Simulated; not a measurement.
# Timings for C4H14I2P2Pt: PBE, RPA@PBE and more

C4H14I2P2Pt has 23 atoms, and is taken here as neutral and with spin multiplicity 1. A run at the RPA@PBE/def2-SVP level (246 basis functions) needed 13 s, on 6 threads of an Intel Xeon at 2.7 GHz, building on an earlier run. Every run below took under a minute.

Neighbour distances include: Pt–I 2.66 Å, Pt–P 2.31 Å, C–P 1.83 Å, P–H 1.42 Å. Single points, run with an electronic-structure code. Settings: no search from other starts; core potential; started from an earlier run. Each one ran with 6 threads of an Intel Xeon at 2.7 GHz.
- PBE-D4 (def2-SVP, 246 functions): 4.1 s; energy −1557.67105 hartree, HOMO–LUMO gap 2.38 eV
- r²SCAN-D4 (def2-TZVP, 422 functions; also forces): 18 s; energy −1558.77781 hartree, HOMO–LUMO gap 2.73 eV, dipole 0.06 D
- PBE0-D4 (def2-SVP, 246 functions): 7.0 s; energy −1557.77040 hartree, HOMO–LUMO gap 4.27 eV
- MP2 (def2-SVP, 246 functions; 22 frozen orbitals): 8.0 s; energy −1554.16625 hartree, correlation energy −1.50111 hartree
- RPA@PBE (def2-SVP, 246 functions; 22 frozen orbitals): 13 s; energy −1554.90212 hartree, correlation energy −2.33623 hartree

No ratio to PBE-D4/def2-SVP is drawn for the higher levels, because of different settings or a start from an earlier run.

The RPA@PBE/def2-SVP run was launched with `dft run in.yaml --threads 6 --pin off --events-out ev --progress --plain --max-ram 7833MiB`.

Times are wall-clock times, each measured once on a host shared with other jobs, which makes it rough. The program was a development build of December 2026, and later builds may differ in speed. The results hold for the settings shown, and need not be converged.
